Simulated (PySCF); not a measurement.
The cost of calculations on C4H5FO

C4H5FO (SMILES C=C(F)C(C)=O) has 11 atoms, and is taken here as neutral and with spin multiplicity 1. An NMR calculation at the CAM-B3LYP/pcSseg-1 level (127 basis functions) finished in 21 s in PySCF, on 1 thread of an Intel Xeon Platinum 8259CL (Cascade Lake). Every run below took under a minute.

Neighbour distances: C–F 1.35 Å, C–O 1.21 Å, C–C 1.33 to 1.50 Å, C–H 1.07 to 1.09 Å. NMR calculation with field gradients, computed with PySCF 2.14.0 (with in-house routines). Settings: pcSseg-1 (127 functions); density fitting. CAM-B3LYP took 21 s on 1 thread of an Intel Xeon Platinum 8259CL (Cascade Lake). Result: mean C shielding 56.1 ppm, mean H shielding 28.11 ppm, HOMO–LUMO gap 8.58 eV.

The geometry is the same as above. TDDFT calculation with polarisability, run with PySCF 2.14.0 (with in-house routines). Settings: def2-SVPD (166 functions); density fitting. OLYP (3 singlets and 2 triplets; Tamm–Dancoff) took 31 s on 1 thread of an Intel Xeon Platinum 8259CL (Cascade Lake). Result: lowest singlet excitation 3.46 eV, HOMO–LUMO gap 3.27 eV.

Times are wall-clock times, each measured once on a host shared with other jobs, which makes it rough. The results hold for the settings shown, and need not be converged.
